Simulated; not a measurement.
# Timings for BGeP: PBE, CCSDT(Q) and more

BGeP has 3 atoms, and is taken here with a charge of +1 and with spin multiplicity 2. A run at the CCSDT(Q)/cc-pVDZ level (59 basis functions) finished in 74 s, on 1 thread of an Arm Neoverse V2.

Neighbour distances: Ge–P 2.24 Å, B–Ge 2.18 Å, B–P 1.79 Å. Single points, run with an electronic-structure code. Settings: unrestricted.

| Method | Basis | Energy (hartree) | Correlation energy (hartree) | Wall time | Hardware | Notes |
| --- | --- | --- | --- | --- | --- | --- |
| BLYP | cc-pVDZ (59 functions) | −2442.83800 | – | 7.0 s | 1 thread, Arm Neoverse V2 |  |
| PBE | cc-pVDZ (59 functions) | −2442.27277 | – | 7.5 s | 1 thread, Arm Neoverse V2 |  |
| B97M-V | cc-pVDZ (59 functions) | −2442.31175 | – | 14 s | 1 thread, Arm Neoverse V2 |  |
| r²SCAN | cc-pVDZ (59 functions) | −2442.72066 | – | 6.5 s | 1 thread, Arm Neoverse V2 |  |
| HF | cc-pVDZ (59 functions) | −2440.39303 | – | 4.5 s | 1 thread, Arm Neoverse V2 |  |
| B3LYP | cc-pVDZ (59 functions) | −2442.83761 | – | 3.8 s | 1 thread, Arm Neoverse V2 |  |
| PBE0 | cc-pVDZ (59 functions) | −2442.34840 | – | 3.7 s | 1 thread, Arm Neoverse V2 |  |
| ωB97M-V | cc-pVDZ (59 functions) | −2442.63401 | – | 16 s | 1 thread, Arm Neoverse V2 |  |
| B2PLYP | cc-pVDZ (59 functions) | −2442.20321 | – | 6.0 s | 1 thread, Arm Neoverse V2 | 20 frozen orbitals |
| MP2 | cc-pVDZ (59 functions) | −2440.60704 | −0.21400 | 8.5 s | 1 thread, Arm Neoverse V2 | 20 frozen orbitals |
| RPA@PBE | cc-pVDZ (59 functions) | −2440.76929 | −0.41906 | 11 s | 1 thread, Arm Neoverse V2 | 20 frozen orbitals |
| CCSD(T) | cc-pVDZ (59 functions) | −2440.66230 | −0.26927 | 26 s | 1 thread, Arm Neoverse V2 | 20 frozen orbitals |
| CCSD(T) | cc-pVTZ (107 functions) | −2440.80098 | −0.31878 | 21 s | 1 × NVIDIA H100 + 2 threads, AMD EPYC 7R13 (Zen 3) | 20 frozen orbitals |
| CCSDT(Q) | cc-pVDZ (59 functions) | −2440.66776 | −0.27472 | 74 s | 1 thread, Arm Neoverse V2 | 20 frozen orbitals |

No ratio to PBE/cc-pVDZ is drawn for the higher levels, because of different hardware or settings or searches for a lower state. ⟨S²⟩ of the unrestricted determinant reaches 1.43, against 0.75 for a pure spin state. CCSDT(Q)/cc-pVDZ lies 5.46 millihartree below CCSD(T)/cc-pVDZ. The T1 diagnostic reaches 0.096, so coupled cluster is less dependable here than usual.

The CCSDT(Q)/cc-pVDZ run was launched with `dft run in.yaml --threads 1 --pin off --events-out ev --progress --plain --max-ram 2393MiB`.

Each time is the wall time of a single run on a shared host, where other jobs can slow it. Other jobs may have used the GPU too. The times of the program are those of a development build of December 2026. Unless noted, its times include a search for a lower state from other starts. The results hold for the settings shown, and need not be converged.
